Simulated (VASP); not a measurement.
# What PBEsol and r²SCAN cost for W4Sn3Se8S6

The system is an interface cell of composition W4Sn3Se8S6. A run at the r²SCAN+rVV10 level (21 atoms, 6×6×1 k mesh) needed 4.4 h in VASP, with 1 MPI rank on an Intel Xeon.

Cell: 21 atoms, edges of 6.464, 6.464 and 24.520 Å, angles of 90°, 90° and 120°. Single point with forces and stress, computed with VASP 6.6.1. Settings: plane waves to 400 eV with PAW (S, Se, Sn_d, W_sv); a 6×6×1 k mesh; no spin polarisation. PBEsol took 25 min with 4 MPI ranks on an Intel Xeon Platinum 8375C (Ice Lake). Result: gap 0.04 eV, largest force 0.041 eV/Å.

Cell: 21 atoms, edges of 6.464, 6.464 and 24.520 Å, angles of 90°, 90° and 120°. Its atoms' positions may differ from those above. Single point with forces and stress, run with VASP 6.6.1. Settings: plane waves to 440 eV with PAW (S, Se, Sn_d, W_sv); a 6×6×1 k mesh; no spin polarisation. r²SCAN+rVV10 took 4.4 h with 1 MPI rank on an Intel Xeon. Result: gap 0.09 eV, largest force 0.091 eV/Å.

The time of r²SCAN+rVV10 includes a first step with PBE, which took 94 min.

Each step of the r²SCAN+rVV10 run was launched with `mpirun -np 1 vasp_std > vasp.out`.

Each time is the wall time of a single run on a shared host, where other jobs can slow it. Gaps lie between the cell's highest filled and lowest empty level on the k mesh. Results belong to these settings; their convergence is not shown here.
